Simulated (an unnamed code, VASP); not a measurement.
# The cost of calculations on RbZn4As3

The system is a crystal of composition RbZn4As3. A run at the r²SCAN level (8 atoms, 8×8×8 k mesh) needed 24 min in VASP, with 1 MPI rank on an Intel Xeon.

Starting cell: 8 atoms, space group R-3m, edges of 6.942 Å, angles of 47.4°, 20.69 Å³ per atom. Relaxation of cell and atoms, run with the unnamed code. Settings: plane waves to 420 eV with PAW; a 4×4×4 k mesh; no spin polarisation; PBE. Result: relaxed volume 21.45 Å³/atom, no gap.

Another cell: 8 atoms, space group R-3m, edges of 4.233, 4.233 and 11.901 Å, angles of 79.8°, 100.2° and 120°, 22.59 Å³ per atom. Single point with forces and stress, run with VASP 6.6.1. Settings: plane waves to 550 eV with PAW (As, Rb_sv, Zn); an 8×8×8 k mesh; no spin polarisation. r²SCAN took 24 min with 1 MPI rank on an Intel Xeon. Result: gap 0.27 eV, pressure −1.4 GPa, largest force 0.894 eV/Å.

The forces show that the atoms are well away from equilibrium. The time of r²SCAN includes a first step with PBE, which took 7.5 min.

Each step of the r²SCAN run was launched with `mpirun -np 1 vasp_std > vasp.out`.

Times are wall-clock times, each measured once on a shared host, where other jobs can slow it. Gaps are read on the k mesh, which can miss the band edges. Results belong to these settings; their convergence is not shown here.
